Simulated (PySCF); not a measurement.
# The cost of calculations on EuN2H6

EuN2H6 has 9 atoms, and is taken here with a charge of +3 and with spin multiplicity 1. A run at the CAM-B3LYP level (91 basis functions) needed 4.7 s in PySCF, on 2 threads of an Arm Neoverse V2, building on an earlier run. Every run below took under ten seconds.

Neighbour distances: Eu–N 2.41 Å, N–H 1.05 Å. Single points with forces, run with PySCF 2.14.0. Settings: Eu lcecp-1-SVP with ECP52, N def2-SVP, H def2-SVP (91 functions); density fitting; 6 f electrons in the core, outside the multiplicity; started from an earlier run. Each one ran with 2 threads of an Arm Neoverse V2.

| Method | Energy (hartree) | HOMO–LUMO gap (eV) | Wall time |
| --- | --- | --- | --- |
| revPBE | −147.20297 | 5.32 | 4.0 s |
| M06-L | −147.19976 | 6.11 | 6.0 s |
| TPSS | −147.21823 | 5.59 | 6.0 s |
| CAM-B3LYP | −147.10202 | 10.05 | 4.7 s |

No ratio to revPBE is drawn for M06-L, TPSS or CAM-B3LYP, because of a start from an earlier run.

The CAM-B3LYP run was launched with `OMP_NUM_THREADS=2 python run.py`.

Each time is the wall time of a single run on a shared host, where other jobs can slow it. Results belong to these settings; their convergence is not shown here.
